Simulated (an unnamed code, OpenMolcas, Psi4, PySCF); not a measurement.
What PBE and CCSD(T) cost for CH4ClGeO

CH4ClGeO (SMILES [CH3][Ge]([OH])[Cl]) has 8 atoms, and is taken here as neutral and with spin multiplicity 2. A run at the CCSD(T)/def2-SVP level (98 basis functions) finished in 44 s in the unnamed code, on 1 thread of an Arm Neoverse V2.

Neighbour distances include: Ge–Cl 2.20 Å, Ge–O 1.78 Å, Ge–C 1.96 Å, O–H 0.96 Å. Single points, run with the unnamed code. Settings: def2-SVP (98 functions); unrestricted. Each run used 1 thread of an Arm Neoverse V2.

Method   Energy (hartree)  Correlation energy (hartree)  Wall time  Notes
PBE      −2651.84761       –                             3.6 s
SVWN5    −2646.93544       –                             1.8 s
r²SCAN   −2652.39478       –                             9.0 s
HF       −2649.47863       –                             1.9 s
B3LYP    −2652.54578       –                             5.1 s
PBE0-D4  −2651.95235       –                             6.0 s
ωB97M-V  −2652.30096       –                             23 s
B2PLYP   −2651.84746       –                             6.6 s      16 frozen orbitals
MP2      −2650.15306       −0.67442                      2.3 s      16 frozen orbitals
RPA@PBE  −2650.47656       −1.05101                      7.5 s      16 frozen orbitals
CCSD(T)  −2650.19937       −0.72073                      44 s       16 frozen orbitals

No ratio to PBE is drawn for the higher levels, because of different settings or searches for a lower state. MP2 gives 94 % of the correlation energy of CCSD(T).

Another geometry was used too. Neighbour distances include: Ge–Cl 2.18 Å, Ge–O 1.78 Å, Ge–C 1.96 Å, O–H 0.96 Å. Single points, computed with Psi4 1.11. Settings: 6-31G* (86 functions); unrestricted.

Method      Energy (hartree)  Correlation energy (hartree)  Dipole (D)  Hardware                                       Notes
PBE         −2652.02878       –                             1.49        1 thread, AMD EPYC 9R45 (Zen 5)                also forces
r²SCAN      −2652.56305       –                             1.57        1 thread, Intel Xeon 6975P-C (Granite Rapids)  also forces
HF          −2649.65852       –                             1.87        1 thread, Intel Xeon 6975P-C (Granite Rapids)
HSE06       −2652.14923       –                             1.57        1 thread, AMD EPYC 9R45 (Zen 5)                also forces
DSD-PBEP86  −2651.26886       –                             –           1 thread, AMD EPYC 9R45 (Zen 5)                16 frozen orbitals; density fitting for correlation
MP2         −2650.33054       −0.67202                      –           1 thread, Intel Xeon 6975P-C (Granite Rapids)  16 frozen orbitals
MP3         −2650.33764       −0.67912                      –           1 thread, AMD EPYC 9R45 (Zen 5)                16 frozen orbitals
CCSD        −2650.35320       −0.69468                      –           1 thread, Intel Xeon 6975P-C (Granite Rapids)  16 frozen orbitals

MP2 gives 97 % of the correlation energy of CCSD.

The geometry is the same as just above. Single points, run with OpenMolcas 26.06. Settings: 6-31G* (86 functions). Hardware for each run: 1 thread of an AMD EPYC 7R43 (Zen 3).

Method   Energy (hartree)  Dipole (D)  Notes
PBE      −2652.02878       1.49        unrestricted; also forces
r²SCAN   −2652.56334       1.57        unrestricted
HF       −2649.65852       1.87        unrestricted; also forces
PBE0     −2652.12761       1.58        unrestricted; also forces
CCSD(T)  −2650.36915       –           16 frozen orbitals; restricted open-shell

At the same numerical settings on the same kind of machine, PBE0 took about as long as PBE. No ratio to PBE is drawn for r²SCAN or CCSD(T), since the runs differ in settings.

Another geometry was used too. Neighbour distances include: Ge–Cl 2.18 Å, Ge–O 2.31 Å, Ge–C 1.96 Å, O–H 0.96 Å. The geometry need not be a minimum. Single points, run with PySCF 2.14.0. Settings: 6-31G* (86 functions); unrestricted. Each run used 1 thread of an Arm Neoverse V1.

Method   Energy (hartree)  Correlation energy (hartree)  Dipole (D)  Notes
PBE      −2651.98541       –                             1.94
r²SCAN   −2652.51213       –                             2.10
B3LYP    −2652.68014       –                             2.12
B2PLYP   −2651.97436       –                             –           16 frozen orbitals
CCSD(T)  −2650.31407       −0.71735                      –           16 frozen orbitals

⟨S²⟩ of the unrestricted determinant reaches 0.95, against 0.75 for a pure spin state.

The CCSD(T)/def2-SVP run was launched with:
    dft run in.yaml --threads 1 --pin off --max-ram 3480MiB --events-out events.jsonl --progress --plain --runs-dir runs

Times are wall-clock times, each measured once on a shared host, where other jobs can slow it. The times of the unnamed code are those of a development build of December 2026. Unless noted, its times include a search for a lower state from other starts. Results belong to these settings; their convergence is not shown here.
